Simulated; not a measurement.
C5H8BP: results and run times by method

C5H8BP has 15 atoms, and is taken here as neutral and with spin multiplicity 1. A run at the CCSD(T)/def2-SVP level (142 basis functions) needed 32 s, on 4 threads of an Intel Xeon at 2.5 GHz, building on an earlier run.

Neighbour distances include: C–P 1.71 Å, B–P 1.91 Å, C–C 1.39 to 1.40 Å, C–H 1.09 Å. Single points, run with an electronic-structure code. Settings: no search from other starts. Each one ran with 4 threads of an Intel Xeon at 2.5 GHz.

Method     Basis                      Energy (hartree)  Correlation energy (hartree)  HOMO–LUMO gap (eV)  Dipole (D)  Wall time  Notes
PBE-D4     def2-TZVP (271 functions)  −561.16327        –                             3.76                4.90        9.5 s      started from an earlier run; also forces
revPBE-D4  def2-TZVP (271 functions)  −561.53278        –                             3.78                –           7.0 s      started from an earlier run
r²SCAN-D4  def2-TZVP (271 functions)  −561.45363        –                             4.06                –           12 s       started from an earlier run
HF         STO-3G (47 functions)      −552.90995        –                             11.89               –           0.61 s
HSE06-D4   def2-TZVP (271 functions)  −561.19548        –                             4.75                –           12 s       started from an earlier run
PBE0-D4    def2-TZVP (271 functions)  −561.21649        –                             5.50                –           11 s       started from an earlier run
ωB97M-V    def2-TZVP (271 functions)  −561.47513        –                             9.39                –           23 s       started from an earlier run
MP2        def2-TZVP (271 functions)  −560.51264        −1.05299                      –                   –           14 s       11 frozen orbitals; started from an earlier run
RPA@PBE    def2-TZVP (271 functions)  −561.11538        −1.72469                      –                   –           16 s       11 frozen orbitals; started from an earlier run
CCSD(T)    def2-SVP (142 functions)   −560.08546        −0.98145                      –                   –           32 s       11 frozen orbitals; started from an earlier run

No ratio to PBE-D4/def2-TZVP is drawn for the higher levels, since the runs differ in settings.

The CCSD(T)/def2-SVP run was launched with:
    dft run in.yaml --threads 4 --pin off --events-out ev --progress --plain --max-ram 4787MiB

Each time is the wall time of a single run on a host shared with other jobs, which makes it rough. The program was a development build of December 2026, and later builds may differ in speed. Results belong to these settings; their convergence is not shown here.
